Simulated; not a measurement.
# Timings for Si3H5: r²SCAN, PBE0 and more

Si3H5 (SMILES [SiH+]=[SiH][SiH3]) has 8 atoms, and is taken here with a charge of +1 and with spin multiplicity 1. A geometry optimisation at the PBE0-D4/def2-TZVP level (141 basis functions) took 76 s, on 2 threads of an Arm Neoverse V1. Every run below took under five minutes.

Neighbour distances: Si–Si 2.31 to 2.39 Å, Si–H 1.47 to 1.50 Å. Single points, computed with an electronic-structure code. Each one ran with 1 thread of an Intel Xeon 6975P-C (Granite Rapids).
- r²SCAN-D4 (def2-SVP, 79 functions; no search from other starts): 1.0 s; energy −870.73343 hartree, HOMO–LUMO gap 1.71 eV
- HF (STO-3G, 32 functions): 0.12 s; energy −859.47616 hartree

No cost ratio is given, since the runs differ in settings.

Neighbour distances at the start: Si–Si 2.31 to 2.39 Å, Si–H 1.47 to 1.50 Å. Geometry optimisation, run with an electronic-structure code. Settings: def2-TZVP (141 functions). PBE0-D4 took 76 s on 2 threads of an Arm Neoverse V1. Result: energy −870.79340 hartree.

The PBE0-D4/def2-TZVP run was launched with `dft run in.yaml --threads 2 --pin off --events-out ev --progress --plain --max-ram 4352MiB`.

Each time is the wall time of a single run on a shared host, where other jobs can slow it. The program was a development build of December 2026, and later builds may differ in speed. Unless noted, its times include a search for a lower state from other starts. The results hold for the settings shown, and need not be converged.
